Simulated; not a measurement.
CH5GaOSi: results and run times by method

CH5GaOSi (SMILES O=[C]([SiH3])[GaH2]) has 9 atoms, and is taken here as neutral and with spin multiplicity 3, which need not be its ground state. A run at the B2GP-PLYP/cc-pVDZ level (98 basis functions) took 7.0 s, on 4 threads of an Arm Neoverse V2. Every run below took under ten seconds.

Neighbour distances include: Ga–C 2.01 Å, Si–C 1.92 Å, C–O 1.22 Å, Ga–H 1.56 Å. Single points with forces, computed with an electronic-structure code. Settings: unrestricted. Each one ran with 4 threads of an Arm Neoverse V2.

Method     Basis                    Energy (hartree)  Dipole (D)  Wall time  Notes
LDA        pcseg-2 (207 functions)  −2325.55223       1.85        4.2 s
B2GP-PLYP  cc-pVDZ (98 functions)   −2329.64274       –           7.0 s      16 frozen orbitals; no search from other starts

No cost ratio is given, since the runs differ in settings.

The B2GP-PLYP/cc-pVDZ run was launched with:
    dft run in.yaml --threads 4 --pin off --events-out ev --progress --plain --max-ram 10444MiB

Each time is the wall time of a single run on a shared host, where other jobs can slow it. The program was a development build of December 2026, and later builds may differ in speed. Unless noted, its times include a search for a lower state from other starts. The results hold for the settings shown, and need not be converged.
